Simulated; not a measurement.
# Timings for C5H6OSi: r²SCAN, CCSD(T) and more

C5H6OSi (SMILES O=CC1=C[SiH2]C=C1) has 13 atoms, and is taken here as neutral and with spin multiplicity 1. A run at the CCSD(T)/def2-SVP level (132 basis functions) needed 17 s, on 4 threads of an Arm Neoverse V2.

Neighbour distances include: Si–C 1.88 to 1.89 Å, C–O 1.21 Å, C–C 1.35 to 1.49 Å, Si–H 1.49 Å. Single points, run with an electronic-structure code. Hardware for each run: 4 threads of an Arm Neoverse V2.
- PBE0 (def2-SVPD, 195 functions; also forces): 4.5 s; energy −558.10285 hartree, HOMO–LUMO gap 4.83 eV, dipole 2.81 D
- MP2 (def2-TZVPP, 312 functions; 11 frozen orbitals): 8.1 s; energy −557.82404 hartree, correlation energy −1.12491 hartree
- CCSD(T) (def2-SVP, 132 functions; 11 frozen orbitals): 17 s; energy −557.30237 hartree, correlation energy −1.00969 hartree

No ratio to PBE0/def2-SVPD is drawn for MP2/def2-TZVPP or CCSD(T)/def2-SVP, since the runs differ in settings.

Another geometry was used too. Neighbour distances include: Si–C 1.89 Å, C–O 1.21 Å, C–C 1.34 to 1.47 Å, Si–H 1.46 Å. Single point, computed with an electronic-structure code. Settings: def2-SVP (132 functions); no search from other starts. r²SCAN-D4 took 1.6 s on 4 threads of an Arm Neoverse V2. Result: energy −558.33419 hartree.

The CCSD(T)/def2-SVP run was launched with `dft run input.yaml --threads 4 --pin off --max-ram 7830MiB --events-out events.jsonl --progress --plain --runs-dir runs`.

Times are wall-clock times, each measured once on a shared host, where other jobs can slow it. The program was a development build of December 2026, and later builds may differ in speed. Unless noted, its times include a search for a lower state from other starts. The results hold for the settings shown, and need not be converged.
